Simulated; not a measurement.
# The cost of calculations on WN3H4F

WN3H4F has 9 atoms, and is taken here with a charge of −1 and with spin multiplicity 2. A run at the r²SCAN0-D3(BJ)/def2-TZVPP level (236 basis functions) needed 2.0 min, on 4 threads of an Arm Neoverse V1.

Neighbour distances: W–F 1.88 Å, W–N 1.75 to 1.94 Å, N–H 1.01 Å. Single point with forces, computed with an electronic-structure code. Settings: def2-TZVPP (236 functions); restricted open-shell; core potential. r²SCAN0-D3(BJ) took 2.0 min on 4 threads of an Arm Neoverse V1. Result: energy −333.63050 hartree.

Another geometry was used too. Neighbour distances: W–F 1.77 Å, W–N 1.62 to 2.04 Å, N–H 0.73 to 1.11 Å. The geometry need not be a minimum. Single point with forces, computed with an electronic-structure code. Settings: x2c-TZVPPall (277 functions); unrestricted; scalar-relativistic. r²SCAN-D3(BJ) took 43 s on 4 threads of an Arm Neoverse V1. Result: energy −16412.33127 hartree.

The r²SCAN0-D3(BJ)/def2-TZVPP run was launched with `dft run in.yaml --threads 4 --pin off --events-out ev --progress --plain --max-ram 10444MiB`.

Each time is the wall time of a single run on a shared host, where other jobs can slow it. The program was a development build of December 2026, and later builds may differ in speed. Unless noted, its times include a search for a lower state from other starts. The results hold for the settings shown, and need not be converged.
